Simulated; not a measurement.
# Li8SrNb7O23: results and run times by method

The system is a supercell of composition Li8SrNb7O23 with a charge of −1 per cell. A run at the HSE06 level (39 atoms, 1×1×1 shifted k mesh) finished in 34 s, on 8 threads of an Arm Neoverse V2, building on an earlier run. Every run below took under a minute.

Cell: 39 atoms, edges of 5.550, 11.101 and 11.101 Å, angles of 55.7°, 11.18 Å³ per atom. Single points with forces, run with an electronic-structure code. Settings: a 1×1×1 shifted k mesh; no spin polarisation. Hardware for each run: 8 threads of an Arm Neoverse V2.
- PBE (plane waves to 550 eV with PAW (an earlier set)): 4.3 s; gap 3.45 eV, largest force 0.033 eV/Å
- r²SCAN (plane waves to 500 eV with PAW (an earlier set)): 5.8 s; gap 3.83 eV, largest force 0.305 eV/Å
- HSE06 (plane waves to 420 eV with PAW (an earlier set); started from an earlier run; also populations and analysis of states): 34 s; gap 4.92 eV, largest force 0.834 eV/Å

No ratio to PBE is drawn for r²SCAN or HSE06, since the runs differ in settings.

The HSE06 run was launched with `dft run input.yaml --threads 8 --pin off --max-ram 18841MiB --backend cpu --events-out ev --progress --plain --runs-dir out`.

Each time is the wall time of a single run on a host shared with other jobs, which makes it rough. The times of the program are those of a development build of December 2026. Gaps lie between the cell's highest filled and lowest empty level on the k mesh. The 1×1×1 mesh is coarse, and a denser one would cost more. The results hold for the settings shown, and need not be converged.
